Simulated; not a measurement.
# Timings for C3H7N: HF, B3LYP and more

C3H7N (SMILES C=C(C)N) has 11 atoms, and is taken here as neutral and with spin multiplicity 1. A geometry optimisation at the B3LYP-D4/STO-3G level (27 basis functions) took 33 s, on 1 thread of an Arm Neoverse N1.

Neighbour distances at the start: C–N 1.42 Å, C–C 1.28 to 1.50 Å, N–H 1.00 to 1.04 Å, C–H 1.06 to 1.15 Å. Geometry optimisations, run with an electronic-structure code.

| Method | Basis | Energy (hartree) | Dipole (D) | Wall time | Hardware | Notes |
| --- | --- | --- | --- | --- | --- | --- |
| HF | 6-31G (50 functions) | −172.04064 | 1.68 | 15 s | 1 thread, Arm Neoverse V1 | unrestricted |
| B3LYP-D4 | STO-3G (27 functions) | −171.10763 | 1.50 | 33 s | 1 thread, Arm Neoverse N1 |  |
| PBE0-D4 | STO-3G (27 functions) | −170.91718 | 1.52 | 19 s | 1 thread, Arm Neoverse V1 |  |

No ratio to HF/6-31G is drawn for B3LYP-D4/STO-3G or PBE0-D4/STO-3G, since the runs differ in hardware or settings.

The B3LYP-D4/STO-3G run was launched with `dft run input.yaml --threads 1 --pin off --max-ram 2048MiB --backend cpu --events-out ev --progress --plain --runs-dir out`.

Each time is the wall time of a single run on a shared host, where other jobs can slow it. The times of the program are those of a development build of December 2026. Unless noted, its times include a search for a lower state from other starts. Results belong to these settings; their convergence is not shown here.
